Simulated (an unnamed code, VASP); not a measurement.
# The cost of calculations on TiAl

The system is a crystal of composition TiAl. A run at the HSE06 level (2 atoms, 6×6×4 k mesh) took 17 min in VASP, with 1 MPI rank on an Intel Xeon Platinum 8375C (Ice Lake).

Cell: 2 atoms, space group P4/mmm, edges of 2.795, 2.795 and 4.041 Å, angles of 90°, 15.78 Å³ per atom. Single points with forces and stress, run with VASP 6.6.1. Settings: plane waves to 520 eV with PAW (Al, Ti_sv); no spin polarisation.

| Method | k mesh | Gap (eV) | Pressure (GPa) | Wall time | Hardware |
| --- | --- | --- | --- | --- | --- |
| PBEsol | 6×6×4 | none | 0.3 | 20 s | 1 MPI rank, Intel Xeon Platinum 8175M (Skylake) |
| r²SCAN | 14×14×10 | none | 2.4 | 2.2 min | 1 MPI rank, Intel Xeon Platinum 8559C (Emerald Rapids) |
| HSE06 | 6×6×4 | none | 1.9 | 17 min | 1 MPI rank, Intel Xeon Platinum 8375C (Ice Lake) |

No ratio to PBEsol is drawn for r²SCAN or HSE06, since the runs differ in hardware or settings. The times of r²SCAN and HSE06 include a first step with PBE, which took 28 s and 7.1 s.

Starting cell: 2 atoms, space group P4/mmm, edges of 2.811, 2.811 and 4.066 Å, angles of 90°, 16.06 Å³ per atom. Relaxations of cell and atoms, run with the unnamed code. Further output: fields on a grid. Settings: a 14×14×10 k mesh; no spin polarisation.

| Method | Basis | Relaxed volume (Å³/atom) | Gap (eV) |
| --- | --- | --- | --- |
| PBE | PAW (an earlier set), 420 eV | 16.23 | none |
| r²SCAN | PAW, 500 eV | 16.06 | none |

Each step of the HSE06 run was launched with `mpirun -np 1 vasp_std > vasp.out`.

Times are wall-clock times, each measured once on a host shared with other jobs, which makes it rough. The results hold for the settings shown, and need not be converged.
